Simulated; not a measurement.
# CH7GaMgSi: results and run times by method

CH7GaMgSi has 11 atoms, and is taken here as neutral and with spin multiplicity 1. A run at the r²SCAN-D4/def2-SVP level (117 basis functions) finished in 3.3 s, on 2 threads of an Arm Neoverse V1.

Neighbour distances include: Mg–Ga 2.85 Å, Ga–C 2.16 Å, Mg–Si 2.64 Å, Si–H 1.50 Å. Single points, run with an electronic-structure code. Each one ran with 2 threads of an Arm Neoverse V1.
- r²SCAN-D4 (def2-SVP, 117 functions; no search from other starts): 3.3 s; energy −2456.06290 hartree
- HF (STO-3G, 48 functions): 1.1 s; energy −2424.84154 hartree

No cost ratio is given, since the runs differ in settings.

The r²SCAN-D4/def2-SVP run was launched with `dft run input.yaml --threads 2 --pin off --max-ram 4350MiB --events-out events.jsonl --progress --plain --runs-dir runs`.

Each time is the wall time of a single run on a host shared with other jobs, which makes it rough. The program was a development build of December 2026, and later builds may differ in speed. Unless noted, its times include a search for a lower state from other starts. The results hold for the settings shown, and need not be converged.
